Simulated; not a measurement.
The cost of calculations on C2H8BGaO

C2H8BGaO has 13 atoms, and is taken here as neutral and with spin multiplicity 1. A run at the CCSD(T)/def2-TZVPP level (284 basis functions) took 11 s, on one NVIDIA H100 GPU and 2 threads of an AMD EPYC 7R13 (Zen 3).

Neighbour distances include: Ga–O 2.13 Å, Ga–C 2.11 Å, C–O 1.48 Å, C–C 1.50 Å. Single points, computed with an electronic-structure code. Each one ran with one NVIDIA H100 GPU and 2 threads of an AMD EPYC 7R13 (Zen 3).

Method     Basis                       Energy (hartree)  Correlation energy (hartree)  HOMO–LUMO gap (eV)  Dipole (D)  Wall time  Notes
PBE-D4     def2-TZVPP (284 functions)  −2105.47326       –                             4.58                3.50        4.0 s      also forces
r²SCAN-D4  def2-TZVPP (284 functions)  −2105.88560       –                             5.13                3.49        2.8 s      also forces
B3LYP-D4   def2-TZVPP (284 functions)  −2106.07844       –                             6.07                3.43        4.0 s      also forces
PBE0-D4    def2-TZVPP (284 functions)  −2105.53613       –                             6.53                –           2.4 s
ωB97X-V    def2-TZVPP (284 functions)  −2105.77134       –                             10.76               –           5.5 s
B2PLYP     def2-TZVPP (284 functions)  −2105.47867       –                             –                   –           5.5 s      13 frozen orbitals
MP2        def2-QZVPP (557 functions)  −2104.50784       −1.22724                      –                   –           8.5 s      13 frozen orbitals
CCSD(T)    def2-TZVPP (284 functions)  −2104.24004       −1.00796                      –                   –           11 s       13 frozen orbitals

No ratio to PBE-D4/def2-TZVPP is drawn for the higher levels, because of different settings or a GPU on a shared host.

The CCSD(T)/def2-TZVPP run was launched with:
    dft run in.yaml --threads 2 --pin off --events-out ev --progress --plain --max-ram 22528MiB --backend cuda --devices 0, --max-vram 18GiB

Times are wall-clock times, each measured once on a shared host, where other jobs can slow it. Other jobs may have used the GPU too. The times of the program are those of a development build of December 2026. Unless noted, its times include a search for a lower state from other starts. Results belong to these settings; their convergence is not shown here.
